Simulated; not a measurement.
# How long does CCSD(T) take for GeS2?

GeS2 has 3 atoms, and is taken here as neutral and with spin multiplicity 1. A run at the CCSD(T)/def2-TZVPP level (132 basis functions) needed 2.5 s, on 4 threads of an Arm Neoverse V2, building on an earlier run. Every run below took under ten seconds.

Neighbour distances: Ge–S 2.21 Å, S–S 2.14 Å. Single points, computed with an electronic-structure code. Settings: no search from other starts; started from an earlier run. Each run used 4 threads of an Arm Neoverse V2.
- PBE-D4 (def2-TZVP, 122 functions; also forces): 0.85 s; energy −2872.81271 hartree, HOMO–LUMO gap 1.66 eV, dipole 2.11 D
- r²SCAN-D4 (def2-TZVP, 122 functions): 1.9 s; energy −2873.38884 hartree, HOMO–LUMO gap 1.93 eV
- B3LYP-D4 (def2-TZVP, 122 functions): 0.96 s; energy −2873.53568 hartree, HOMO–LUMO gap 3.06 eV
- PBE0-D4 (def2-TZVP, 122 functions): 0.70 s; energy −2872.91792 hartree, HOMO–LUMO gap 3.50 eV
- r²SCAN0-D4 (def2-TZVP, 122 functions): 2.2 s; energy −2873.35627 hartree, HOMO–LUMO gap 3.67 eV
- CCSD(T) (def2-TZVPP, 132 functions; 19 frozen orbitals): 2.5 s; energy −2871.10158 hartree, correlation energy −0.61807 hartree

No ratio to PBE-D4/def2-TZVP is drawn for the higher levels, since the runs differ in settings.

The CCSD(T)/def2-TZVPP run was launched with `dft run in.yaml --threads 4 --pin off --events-out ev --progress --plain --max-ram 3916MiB`.

Times are wall-clock times, each measured once on a host shared with other jobs, which makes it rough. The program was a development build of December 2026, and later builds may differ in speed. The results hold for the settings shown, and need not be converged.
